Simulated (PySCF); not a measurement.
# The cost of calculations on C6H3Pb

C6H3Pb has 10 atoms, and is taken here with a charge of +1 and with spin multiplicity 1. A run at the ωB97X level (125 basis functions) needed 10 s in PySCF, on 2 threads of an Arm Neoverse V1, building on an earlier run. Every run below took under a minute.

Neighbour distances: Pb–C 2.09 Å, C–C 1.22 Å, C–H 1.08 Å. Single points with forces, run with PySCF 2.14.0. Settings: Pb def2-SVP with ECP60, C def2-SVP, H def2-SVP (125 functions); density fitting; started from an earlier run. Hardware for each run: 2 threads of an Arm Neoverse V1.

| Method | Energy (hartree) | HOMO–LUMO gap (eV) | Wall time |
| --- | --- | --- | --- |
| BP86 | −422.71097 | 3.07 | 7.9 s |
| revPBE | −422.59778 | 3.14 | 7.9 s |
| M06-L | −422.65664 | 3.55 | 12 s |
| ωB97X | −422.52975 | 9.23 | 10 s |

No ratio to BP86 is drawn for M06-L or ωB97X, because of a start from an earlier run.

The ωB97X run was launched with `OMP_NUM_THREADS=2 python run.py`.

Times are wall-clock times, each measured once on a host shared with other jobs, which makes it rough. Results belong to these settings; their convergence is not shown here.
